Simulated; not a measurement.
# What PBE and r²SCAN cost for CdZn3Te4

The system is a periodic cell of composition CdZn3Te4. A relaxation of cell and atoms at the r²SCAN level (16 atoms, 4×4×4 k mesh) took 8.9 min, on 8 threads of an Arm Neoverse V1. Every run below took under ten minutes.

Starting cell: 16 atoms, space group P1, edges of 7.591, 7.591 and 8.766 Å, angles of 90°, 106.8° and 99.6°, 29.77 Å³ per atom. Relaxations of cell and atoms, run with an electronic-structure code. Settings: a 4×4×4 k mesh; no spin polarisation.

| Method | Basis | Relaxed volume (Å³/atom) | Gap (eV) | Wall time | Hardware |
| --- | --- | --- | --- | --- | --- |
| PBE | PAW (an earlier set), 420 eV | 31.07 | 0.89 | 2.0 min | 8 threads, Intel Xeon 6975P-C (Granite Rapids) |
| PBEsol | PAW (an earlier set), 420 eV | 29.34 | 1.03 | 1.8 min | 8 threads, Intel Xeon 6975P-C (Granite Rapids) |
| r²SCAN | PAW (an earlier set), 500 eV | 30.12 | 1.56 | 8.9 min | 8 threads, Arm Neoverse V1 |

No ratio to PBE is drawn for r²SCAN, since the runs differ in hardware and settings.

The r²SCAN run was launched with `dft run input.yaml --threads 8 --pin off --max-ram 22528MiB --backend cpu --events-out ev --progress --plain --runs-dir out`.

Each time is the wall time of a single run on a shared host, where other jobs can slow it. The program was a development build of December 2026, and later builds may differ in speed. Gaps are read on the k mesh, which can miss the band edges. The results hold for the settings shown, and need not be converged.
